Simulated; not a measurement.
# What PBE and r²SCAN cost for Ca2S3

The system is a crystal of composition Ca2S3. A relaxation of cell and atoms at the r²SCAN level (5 atoms, 6×6×4 k mesh) finished in 2.1 min, on 1 thread of an Arm Neoverse V2. Every run below took under five minutes.

Starting cell: 5 atoms, space group P-3m1, edges of 4.427, 4.427 and 6.888 Å, angles of 90°, 90° and 120°, 23.38 Å³ per atom. Relaxations of cell and atoms, run with an electronic-structure code. Settings: a 6×6×4 k mesh; no spin polarisation.

| Method | Basis | Relaxed volume (Å³/atom) | Gap (eV) | Wall time | Hardware |
| --- | --- | --- | --- | --- | --- |
| PBE | PAW, 420 eV | 23.81 | none | 25 s | 1 thread, Intel Xeon 6975P-C (Granite Rapids) |
| r²SCAN | PAW, 500 eV | 23.61 | none | 2.1 min | 1 thread, Arm Neoverse V2 |

No ratio is drawn from the two times, since the runs differ in hardware and settings.

The r²SCAN run was launched with `dft run input.yaml --threads 1 --pin off --max-ram 2560MiB --backend cpu --events-out ev --progress --plain --runs-dir out`.

Each time is the wall time of a single run on a shared host, where other jobs can slow it. The program was a development build of December 2026, and later builds may differ in speed. Results belong to these settings; their convergence is not shown here.
